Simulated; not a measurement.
# The cost of calculations on C4H6OS2Si

C4H6OS2Si (SMILES O[SiH](S)c1cccs1) has 14 atoms, and is taken here as neutral and with spin multiplicity 1. A run at the CCSD(T)/def2-SVP level (154 basis functions) took 37 s, on 4 threads of an Arm Neoverse V1. Every run below took under a minute.

Neighbour distances include: Si–S 2.16 Å, C–S 1.73 to 1.75 Å, Si–O 1.68 Å, Si–C 1.86 Å. Single points, run with an electronic-structure code. Each run used 4 threads of an Arm Neoverse V1.

| Method | Basis | Energy (hartree) | Correlation energy (hartree) | Wall time | Notes |
| --- | --- | --- | --- | --- | --- |
| MP2 | def2-TZVPP (365 functions) | −1315.37242 | −1.34873 | 14 s | 20 frozen orbitals |
| CCSD(T) | def2-SVP (154 functions) | −1314.54060 | −1.17026 | 37 s | 20 frozen orbitals |

No cost ratio is given, since the runs differ in settings.

Another geometry was used too. Neighbour distances include: Si–S 2.16 Å, C–S 1.72 to 1.74 Å, Si–O 1.62 Å, Si–C 1.86 Å. Single point, computed with an electronic-structure code. Settings: def2-SVP (154 functions); no search from other starts. r²SCAN-D4 took 2.6 s on 4 threads of an Arm Neoverse V1. Result: energy −1316.49578 hartree.

The CCSD(T)/def2-SVP run was launched with `dft run input.yaml --threads 4 --pin off --max-ram 7830MiB --events-out events.jsonl --progress --plain --runs-dir runs`.

Times are wall-clock times, each measured once on a host shared with other jobs, which makes it rough. The times of the program are those of a development build of December 2026. Unless noted, its times include a search for a lower state from other starts. The results hold for the settings shown, and need not be converged.
